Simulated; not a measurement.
# How long does r²SCAN take for LiZn?

The system is a crystal of composition LiZn. A relaxation of cell and atoms at the r²SCAN level (2 atoms, 18×18×18 k mesh) needed 53 s, on 1 thread of an Arm Neoverse V2. Every run below took under a minute.

Starting cell: 2 atoms, space group Pm-3m, edges of 3.126 Å, angles of 90°, 15.27 Å³ per atom. Relaxations of cell and atoms, run with an electronic-structure code. Settings: an 18×18×18 k mesh; no spin polarisation.
- PBE (plane waves to 420 eV with PAW; also fields on a grid): 29 s on 1 thread of an Arm Neoverse V1; relaxed volume 14.78 Å³/atom, no gap
- r²SCAN (plane waves to 500 eV with PAW): 53 s on 1 thread of an Arm Neoverse V2; relaxed volume 14.23 Å³/atom, no gap

No ratio is drawn from the two times, since the runs differ in hardware and settings.

The r²SCAN run was launched with `dft run input.yaml --threads 1 --pin off --max-ram 3072MiB --backend cpu --events-out ev --progress --plain --runs-dir out`.

Each time is the wall time of a single run on a shared host, where other jobs can slow it. The program was a development build of December 2026, and later builds may differ in speed. The results hold for the settings shown, and need not be converged.
